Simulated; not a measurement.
# The cost of calculations on Mg3O4

Mg3O4 has 7 atoms, and is taken here with a charge of −1 and with spin multiplicity 2. A run at the RPA@PBE/def2-TZVPD level (265 basis functions) needed 18 s, on 4 threads of an Arm Neoverse V1, building on an earlier run. Every run below took under five minutes.

Neighbour distances: Mg–Mg 2.86 to 3.17 Å, Mg–O 1.83 to 2.01 Å, O–O 1.54 Å. Single points, run with an electronic-structure code. Settings: unrestricted; no search from other starts. Each run used 4 threads of an Arm Neoverse V1.

| Method | Basis | Energy (hartree) | Correlation energy (hartree) | Wall time | Notes |
| --- | --- | --- | --- | --- | --- |
| BLYP-D4 | def2-TZVPD (265 functions) | −901.45733 | – | 9.0 s | started from an earlier run |
| PBE-D4 | def2-TZVPD (265 functions) | −900.77720 | – | 7.5 s | started from an earlier run |
| B97M-V | def2-TZVPD (265 functions) | −901.20857 | – | 31 s | started from an earlier run |
| r²SCAN-D4 | def2-TZVPD (265 functions) | −901.22656 | – | 17 s | started from an earlier run |
| HF | 6-31G (75 functions) | −898.23654 | – | 1.1 s |  |
| B3LYP-D4 | 6-31G (75 functions) | −901.22714 | – | 3.7 s |  |
| PBE0-D4 | def2-TZVPD (265 functions) | −900.79296 | – | 16 s | started from an earlier run |
| PBE-QIDH | def2-TZVPD (265 functions) | −900.64370 | – | 71 s | 7 frozen orbitals; started from an earlier run; also forces |
| MP2 | def2-TZVPD (265 functions) | −900.09587 | −1.58870 | 21 s | 7 frozen orbitals; started from an earlier run |
| RPA@PBE | def2-TZVPD (265 functions) | −900.80334 | −2.39050 | 18 s | 7 frozen orbitals; started from an earlier run |

With matching settings and hardware, B3LYP-D4/6-31G took about 3.2 times as long as HF/6-31G. No ratio to HF/6-31G is drawn for the other higher levels, since the runs differ in settings. The highest filled level lies above zero in at least one run, where the extra charge is then held only by the finite basis. ⟨S²⟩ of the unrestricted determinant reaches 0.92, against 0.75 for a pure spin state.

The RPA@PBE/def2-TZVPD run was launched with `dft run in.yaml --threads 4 --pin off --events-out ev --progress --plain --max-ram 4787MiB`.

Each time is the wall time of a single run on a shared host, where other jobs can slow it. The times of the program are those of a development build of December 2026. Results belong to these settings; their convergence is not shown here.
